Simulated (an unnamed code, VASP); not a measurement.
# C62As: results and run times by method

The system is a supercell of composition C62As with a charge of −1 per cell. A run at the HSE06 level (63 atoms, 1×1×1 shifted k mesh) finished in 44 s in the unnamed code, on 7 threads of an Arm Neoverse V2.

Cell: 63 atoms, edges of 7.108 Å, angles of 90°, 5.70 Å³ per atom. Single points with forces, populations and analysis of states, computed with the unnamed code. Settings: a 1×1×1 shifted k mesh; no spin polarisation; symmetry off. Each one ran with 7 threads of an Arm Neoverse V2.
- r²SCAN (plane waves to 500 eV with PAW): 10 s; gap 3.29 eV, largest force 0.201 eV/Å
- HSE06 (plane waves to 420 eV with PAW): 44 s; largest force 0.180 eV/Å

No ratio is drawn from the two times, since the runs differ in settings. At one k point in this cell, the results of HSE06 may be off.

The cell is the same as above. Single points with forces and stress, computed with VASP 6.6.1. Settings: a 1×1×1 shifted k mesh; no spin polarisation; symmetry off. Each run used 1 MPI rank on an Intel Xeon.
- PBEsol (plane waves to 520 eV with PAW (As, C)): largest force 0.070 eV/Å
- r²SCAN (plane waves to 580 eV with PAW (As, C); also fields on a grid): largest force 0.195 eV/Å

The HSE06 run was launched with `dft run in.yaml --threads 7 --pin off --max-ram 13300MiB --runs-dir r --events-out ev --progress --plain`.

Times are wall-clock times, each measured once on a host shared with other jobs, which makes it rough. The times of the unnamed code are those of a development build of December 2026. Gaps lie between the cell's highest filled and lowest empty level on the k mesh. The 1×1×1 mesh is coarse, and a denser one would cost more. The results hold for the settings shown, and need not be converged.
